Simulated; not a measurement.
# Pt3H4: results and run times by method

Pt3H4 has 7 atoms, and is taken here as neutral and with spin multiplicity 1. A run at the CCSD(T)/def2-TZVP level (144 basis functions) needed 1.8 min, on 4 threads of an Arm Neoverse V1, building on an earlier run. Every run below took under five minutes.

Neighbour distances: Pt–Pt 2.46 to 2.71 Å, Pt–H 1.55 to 2.08 Å. Single points, run with an electronic-structure code. Settings: def2-TZVP (144 functions); no search from other starts; core potential; started from an earlier run. Each run used 4 threads of an Arm Neoverse V1.

| Method | Energy (hartree) | Correlation energy (hartree) | HOMO–LUMO gap (eV) | Dipole (D) | Wall time | Notes |
| --- | --- | --- | --- | --- | --- | --- |
| PBE-D4 | −360.60934 | – | 0.70 | 1.51 | 2.2 s | also forces |
| r²SCAN-D4 | −360.62322 | – | 1.05 | – | 4.1 s |  |
| BHLYP-D4 | −359.97738 | – | 4.89 | – | 3.2 s |  |
| PBE0-D4 | −360.42395 | – | 2.86 | – | 2.7 s |  |
| ωB97M-V | −360.13013 | – | 6.99 | – | 11 s |  |
| CCSD(T) | −358.90199 | −1.38294 | – | – | 1.8 min | no frozen orbitals |

No ratio to PBE-D4 is drawn for the higher levels, since the runs differ in settings.

The CCSD(T) run was launched with `dft run in.yaml --threads 4 --pin off --events-out ev --progress --plain --max-ram 3916MiB`.

Each time is the wall time of a single run on a shared host, where other jobs can slow it. The times of the program are those of a development build of December 2026. The results hold for the settings shown, and need not be converged.
